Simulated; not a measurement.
# GaH2BrCl2 at 2 levels of theory: results, times and hardware

GaH2BrCl2 has 6 atoms, and is taken here as neutral and with spin multiplicity 1. A geometry optimisation at the B3LYP/def2-SVP level (110 basis functions) needed 43 s, on 2 threads of an Arm Neoverse V1. Every run below took under a minute.

Neighbour distances at the start: Ga–Br 2.38 Å, Ga–Cl 2.14 Å, H–H 0.72 Å. No bond of normal length joins GaBrCl2 and H2, which come within 2.56 Å. Geometry optimisation, computed with an electronic-structure code. Settings: def2-SVP (110 functions). B3LYP took 43 s on 2 threads of an Arm Neoverse V1. Result: energy −5420.00618 hartree, dipole 0.57 D.

Neighbour distances at the start: Ga–Br 2.38 Å, Ga–Cl 2.14 Å, H–H 0.72 Å. No bond of normal length joins GaBrCl2 and H2, which come within 2.53 Å. Geometry optimisation, run with an electronic-structure code. Settings: def2-SVP (110 functions). PBE took 16 s on 2 threads of an Arm Neoverse V1. Result: energy −5418.83778 hartree, dipole 0.81 D.

The B3LYP run was launched with `dft run input.yaml --threads 2 --pin off --max-ram 3072MiB --backend cpu --events-out ev --progress --plain --runs-dir out`.

Times are wall-clock times, each measured once on a shared host, where other jobs can slow it. The program was a development build of December 2026, and later builds may differ in speed. Unless noted, its times include a search for a lower state from other starts. The results hold for the settings shown, and need not be converged.
